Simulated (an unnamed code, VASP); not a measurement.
# Ga3AlP4: results and run times by method

The system is a crystal of composition Ga3AlP4. A run at the HSE06 level (8 atoms, 4×4×2 k mesh) took 2.0 min in the unnamed code, on 4 threads of an Arm Neoverse V2.

Cell: 8 atoms, space group Cm, edges of 6.685, 6.685 and 6.683 Å, angles of 99.6°, 99.6° and 33.6°, 20.33 Å³ per atom. Single points with forces, stress and bands on a path, run with the unnamed code. Settings: no spin polarisation. Each one ran with 4 threads of an Arm Neoverse V2.
- PBE (plane waves to 420 eV with PAW; 8×8×4 mesh): 20 s; gap 1.63 eV, pressure 2.2 GPa, largest force 0.071 eV/Å
- r²SCAN (plane waves to 500 eV with PAW; 8×8×4 mesh): 28 s; gap 1.90 eV, pressure 0.0 GPa, largest force 0.002 eV/Å
- HSE06 (plane waves to 420 eV with PAW; 4×4×2 mesh): 2.0 min; gap 2.28 eV, pressure 0.5 GPa, largest force 0.056 eV/Å
- PBE0 (plane waves to 420 eV with PAW; 4×4×2 mesh): 2.1 min; gap 2.94 eV, pressure 0.3 GPa, largest force 0.049 eV/Å

No ratio to PBE is drawn for r²SCAN, HSE06 or PBE0, since the runs differ in settings.

Starting cell: 8 atoms, space group Cm, edges of 6.744, 6.744 and 6.741 Å, angles of 99.6°, 99.6° and 33.6°, 20.88 Å³ per atom. Relaxation of cell and atoms, run with VASP 6.6.1. Settings: plane waves to 550 eV with PAW (Al, Ga_d, P); a 6×6×4 k mesh; no spin polarisation; r²SCAN. Result: relaxed volume 20.31 Å³/atom, gap 1.91 eV.

The HSE06 run was launched with `dft run input.yaml --threads 4 --pin off --max-ram 6451MiB --backend cpu --events-out ev --progress --plain --runs-dir out`.

Times are wall-clock times, each measured once on a shared host, where other jobs can slow it. The times of the unnamed code are those of a development build of December 2026. Gaps are read on the k mesh, which can miss the band edges. Results belong to these settings; their convergence is not shown here.
